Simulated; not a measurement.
# C2H4AlN at 8 levels of theory: results, times and hardware

C2H4AlN has 8 atoms, and is taken here with a charge of +1 and with spin multiplicity 2. A run at the CCSD(T)/def2-TZVPP level (191 basis functions) took 11 min, on 2 threads of an Arm Neoverse V2.

Neighbour distances include: Al–N 1.83 Å, Al–C 1.85 Å, C–N 1.29 Å, C–C 1.48 Å. Single points, computed with an electronic-structure code. Settings: unrestricted. Each one ran with 2 threads of an Arm Neoverse V2.

| Method | Basis | Energy (hartree) | Correlation energy (hartree) | Wall time | Notes |
| --- | --- | --- | --- | --- | --- |
| PBE-D4 | def2-TZVPP (191 functions) | −375.21896 | – | 3.1 s |  |
| r²SCAN-D4 | def2-TZVPP (191 functions) | −375.41723 | – | 8.5 s |  |
| B3LYP-D4 | def2-TZVPP (191 functions) | −375.55151 | – | 4.3 s |  |
| PBE0-D4 | def2-TZVPP (191 functions) | −375.24712 | – | 4.5 s |  |
| ωB97M-V | def2-TZVPP (191 functions) | −375.44654 | – | 13 s |  |
| B2PLYP | def2-TZVPP (191 functions) | −375.29037 | – | 8.0 s | 8 frozen orbitals |
| MP2 | def2-QZVPP (361 functions) | −374.78667 | −0.58477 | 21 s | 8 frozen orbitals |
| CCSD(T) | def2-TZVPP (191 functions) | −374.80055 | −0.61168 | 11 min | 8 frozen orbitals |

No ratio to PBE-D4/def2-TZVPP is drawn for the higher levels, because of different settings or searches for a lower state.

The CCSD(T)/def2-TZVPP run was launched with `dft run in.yaml --threads 2 --pin off --events-out ev --progress --plain --max-ram 4352MiB`.

Each time is the wall time of a single run on a shared host, where other jobs can slow it. The times of the program are those of a development build of December 2026. Unless noted, its times include a search for a lower state from other starts. The results hold for the settings shown, and need not be converged.
